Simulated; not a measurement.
# How long does RPA@PBE take for Ge12N?

Ge12N has 13 atoms, and is taken here as neutral and with spin multiplicity 2. A run at the RPA@PBE/def2-SVP level (398 basis functions) finished in 19 s, on one NVIDIA H100 GPU and 2 threads of an AMD EPYC 7R13 (Zen 3), building on an earlier run. Every run below took under five minutes.

Neighbour distances: Ge–Ge 2.56 to 2.96 Å, Ge–N 1.92 to 2.12 Å. Single points, computed with an electronic-structure code. Settings: unrestricted; no search from other starts.

| Method | Basis | Energy (hartree) | Correlation energy (hartree) | Wall time | Hardware | Notes |
| --- | --- | --- | --- | --- | --- | --- |
| PBE-D4 | def2-SVP (398 functions) | −24972.21730 | – | 8.0 s | 1 × NVIDIA H100 + 2 threads, AMD EPYC 7R13 (Zen 3) | started from an earlier run |
| r²SCAN-D4 | def2-TZVP (607 functions) | −24979.00682 | – | 10 s | 1 × NVIDIA H100 + 2 threads, AMD EPYC 7R13 (Zen 3) | density fitting; started from an earlier run |
| HF | STO-3G (221 functions) | −24674.81275 | – | 3.6 min | 2 threads, AMD EPYC 7R13 (Zen 3) |  |
| PBE0-D4 | def2-SVP (398 functions) | −24972.77942 | – | 13 s | 1 × NVIDIA H100 + 2 threads, AMD EPYC 7R13 (Zen 3) | started from an earlier run |
| MP2 | def2-SVP (398 functions) | −24958.65143 | −2.94568 | 33 s | 1 × NVIDIA H100 + 2 threads, AMD EPYC 7R13 (Zen 3) | 109 frozen orbitals; started from an earlier run |
| RPA@PBE | def2-SVP (398 functions) | −24959.46115 | −3.99868 | 19 s | 1 × NVIDIA H100 + 2 threads, AMD EPYC 7R13 (Zen 3) | 109 frozen orbitals; started from an earlier run |

No ratio to PBE-D4/def2-SVP is drawn for the higher levels, because of different settings or a start from an earlier run. ⟨S²⟩ of the unrestricted determinant reaches 1.06, against 0.75 for a pure spin state.

The RPA@PBE/def2-SVP run was launched with `dft run in.yaml --threads 2 --pin off --events-out ev --progress --plain --max-ram 32768MiB --backend cuda --devices 0, --max-vram 18GiB`.

Times are wall-clock times, each measured once on a host shared with other jobs, which makes it rough. Other jobs may have used the GPU too. The program was a development build of December 2026, and later builds may differ in speed. Results belong to these settings; their convergence is not shown here.
